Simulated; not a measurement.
# C3H5AlFN: results and run times by method

C3H5AlFN (SMILES [CH3][Al]([F])[CH2]C#N) has 11 atoms, and is taken here as neutral and with spin multiplicity 1. A run at the CCSD(T)/def2-SVP level (113 basis functions) needed 12 s, on 2 threads of an Intel Xeon Platinum 8259CL (Cascade Lake). Every run below took under a minute.

Neighbour distances include: Al–F 1.67 Å, Al–C 1.93 to 1.98 Å, C–N 1.16 Å, C–C 1.44 Å. Single points, run with an electronic-structure code. Hardware for each run: 2 threads of an Intel Xeon Platinum 8259CL (Cascade Lake).
- MP2 (def2-TZVPP, 267 functions; 10 frozen orbitals): 8.4 s; energy −513.54026 hartree, correlation energy −1.00906 hartree
- CCSD(T) (def2-SVP, 113 functions; 10 frozen orbitals): 12 s; energy −512.99286 hartree, correlation energy −0.87062 hartree

No cost ratio is given, since the runs differ in settings.

Another geometry was used too. Neighbour distances include: Al–F 1.65 Å, Al–C 1.98 to 2.03 Å, C–N 1.15 Å, C–C 1.43 Å. Single point, run with an electronic-structure code. Settings: def2-SVP (113 functions); no search from other starts. r²SCAN-D4 took 3.6 s on 2 threads of an Intel Xeon Platinum 8259CL (Cascade Lake). Result: energy −513.97141 hartree, HOMO–LUMO gap 5.76 eV.

The CCSD(T)/def2-SVP run was launched with `dft run input.yaml --threads 2 --pin off --max-ram 5220MiB --events-out events.jsonl --progress --plain --runs-dir runs`.

Times are wall-clock times, each measured once on a host shared with other jobs, which makes it rough. The program was a development build of December 2026, and later builds may differ in speed. Unless noted, its times include a search for a lower state from other starts. The results hold for the settings shown, and need not be converged.
